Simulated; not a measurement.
# GaHO at 11 levels of theory: results, times and hardware

GaHO has 3 atoms, and is taken here with a charge of +1 and with spin multiplicity 4, which need not be its ground state. A run at the CCSDTQ/cc-pVDZ level (46 basis functions) took 51 s, on one NVIDIA H100 GPU and 2 threads of an AMD EPYC 7R13 (Zen 3). Every run below took under a minute.

Neighbour distances: Ga–O 1.84 Å, Ga–H 1.61 Å. Single points, run with an electronic-structure code. Settings: unrestricted.

| Method | Basis | Energy (hartree) | Correlation energy (hartree) | Wall time | Hardware | Notes |
| --- | --- | --- | --- | --- | --- | --- |
| PBE | cc-pVTZ (87 functions) | −1999.85186 | – | 6.0 s | 1 thread, AMD EPYC 7R13 (Zen 3) |  |
| r²SCAN | cc-pVTZ (87 functions) | −2000.18063 | – | 12 s | 1 thread, AMD EPYC 7R13 (Zen 3) |  |
| HF | cc-pVTZ (87 functions) | −1998.34981 | – | 4.6 s | 1 thread, AMD EPYC 7R13 (Zen 3) |  |
| B3LYP | cc-pVTZ (87 functions) | −2000.27522 | – | 4.8 s | 1 thread, AMD EPYC 7R13 (Zen 3) |  |
| HSE06 | cc-pVTZ (87 functions) | −1999.88808 | – | 6.0 s | 1 thread, AMD EPYC 7R13 (Zen 3) |  |
| ωB97M-V | cc-pVTZ (87 functions) | −2000.09341 | – | 17 s | 1 thread, AMD EPYC 7R13 (Zen 3) |  |
| B2PLYP | cc-pVTZ (87 functions) | −1999.76117 | – | 7.5 s | 1 thread, AMD EPYC 7R13 (Zen 3) | 15 frozen orbitals |
| RPA@PBE | cc-pVTZ (87 functions) | −1998.69593 | −0.41367 | 8.5 s | 1 thread, AMD EPYC 7R13 (Zen 3) | 15 frozen orbitals |
| CCSD(T) | cc-pVTZ (87 functions) | −1998.56447 | −0.21463 | 25 s | 1 thread, AMD EPYC 7R13 (Zen 3) | 15 frozen orbitals |
| CCSDT(Q) | cc-pVTZ (87 functions) | −1998.56604 | −0.21620 | 29 s | 1 × NVIDIA H100 + 2 threads, AMD EPYC 7R13 (Zen 3) | 15 frozen orbitals |
| CCSDTQ | cc-pVDZ (46 functions) | −1998.42152 | −0.16836 | 51 s | 1 × NVIDIA H100 + 2 threads, AMD EPYC 7R13 (Zen 3) | 15 frozen orbitals |

No ratio to PBE/cc-pVTZ is drawn for the higher levels, because of different hardware or settings or searches for a lower state. CCSDT(Q)/cc-pVTZ lies 1.57 millihartree below CCSD(T)/cc-pVTZ. The T1 diagnostic reaches 0.068, so coupled cluster is less dependable here than usual. A busy host probably lengthened the run of CCSDTQ/cc-pVDZ.

The CCSDTQ/cc-pVDZ run was launched with `dft run in.yaml --threads 2 --pin off --events-out ev --progress --plain --max-ram 24576MiB --backend cuda --devices 0, --max-vram 18GiB`.

Times are wall-clock times, each measured once on a host shared with other jobs, which makes it rough. Other jobs may have used the GPU too. The program was a development build of December 2026, and later builds may differ in speed. Unless noted, its times include a search for a lower state from other starts. Results belong to these settings; their convergence is not shown here.
